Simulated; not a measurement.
# What MP2 and CCSD(T) cost for C4H6GeO3

C4H6GeO3 has 14 atoms, and is taken here as neutral and with spin multiplicity 1. A run at the CCSD(T)/def2-SVP level (160 basis functions) took 58 s, on 4 threads of an Arm Neoverse V2. Every run below took under a minute.

Neighbour distances include: Ge–C 2.00 to 2.42 Å, C–O 1.20 to 1.41 Å, C–C 1.53 Å, Ge–H 1.53 Å. Single points, run with an electronic-structure code. Each one ran with 4 threads of an Arm Neoverse V2.

| Method | Basis | Energy (hartree) | Correlation energy (hartree) | Wall time | Notes |
| --- | --- | --- | --- | --- | --- |
| MP2 | def2-TZVPP (349 functions) | −2456.62183 | −1.58645 | 11 s | 16 frozen orbitals |
| CCSD(T) | def2-SVP (160 functions) | −2455.70259 | −1.37992 | 58 s | 16 frozen orbitals |

No ratio is drawn from the two times, since the runs differ in settings.

The CCSD(T)/def2-SVP run was launched with `dft run input.yaml --threads 4 --pin off --max-ram 7830MiB --events-out events.jsonl --progress --plain --runs-dir runs`.

Times are wall-clock times, each measured once on a host shared with other jobs, which makes it rough. The times of the program are those of a development build of December 2026. Unless noted, its times include a search for a lower state from other starts. Results belong to these settings; their convergence is not shown here.
